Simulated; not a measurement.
# What PBE and CCSD(T) cost for NaSn2

NaSn2 has 3 atoms, and is taken here with a charge of +1 and with spin multiplicity 3, which need not be its ground state. A run at the CCSD(T)/def2-TZVPP level (132 basis functions) finished in 43 s, on 4 threads of an Arm Neoverse V1, building on an earlier run. Every run below took under a minute.

Neighbour distances: Sn–Sn 2.71 Å, Na–Sn 3.80 to 3.81 Å. Single points, run with an electronic-structure code. Settings: unrestricted; no search from other starts; core potential; started from an earlier run. Each run used 4 threads of an Arm Neoverse V1.

| Method | Basis | Energy (hartree) | Correlation energy (hartree) | Wall time | Notes |
| --- | --- | --- | --- | --- | --- |
| PBE-D4 | def2-TZVP (132 functions) | −590.59891 | – | 2.7 s |  |
| B97M-V | def2-TZVP (132 functions) | −590.65454 | – | 12 s |  |
| r²SCAN-D4 | def2-TZVP (132 functions) | −590.83968 | – | 8.0 s |  |
| B3LYP-D4 | def2-TZVP (132 functions) | −590.87561 | – | 6.5 s |  |
| PBE0-D4 | def2-TZVP (132 functions) | −590.62224 | – | 3.7 s |  |
| r²SCANh-D4 | def2-TZVP (132 functions) | −590.81320 | – | 14 s |  |
| B2PLYP | def2-TZVP (132 functions) | −590.22388 | – | 9.0 s | 9 frozen orbitals |
| MP2 | def2-TZVP (132 functions) | −589.13802 | −0.73028 | 3.1 s | 9 frozen orbitals |
| RPA@PBE | def2-TZVP (132 functions) | −589.41037 | −1.04073 | 4.9 s | 9 frozen orbitals |
| CCSD(T) | def2-TZVPP (132 functions) | −589.16239 | −0.75464 | 43 s | 9 frozen orbitals |

No ratio to PBE-D4/def2-TZVP is drawn for the higher levels, because of different settings or a start from an earlier run. ⟨S²⟩ of the unrestricted determinant reaches 2.57, against 2.00 for a pure spin state.

The CCSD(T)/def2-TZVPP run was launched with `dft run in.yaml --threads 4 --pin off --events-out ev --progress --plain --max-ram 3916MiB`.

Each time is the wall time of a single run on a host shared with other jobs, which makes it rough. The times of the program are those of a development build of December 2026. Results belong to these settings; their convergence is not shown here.
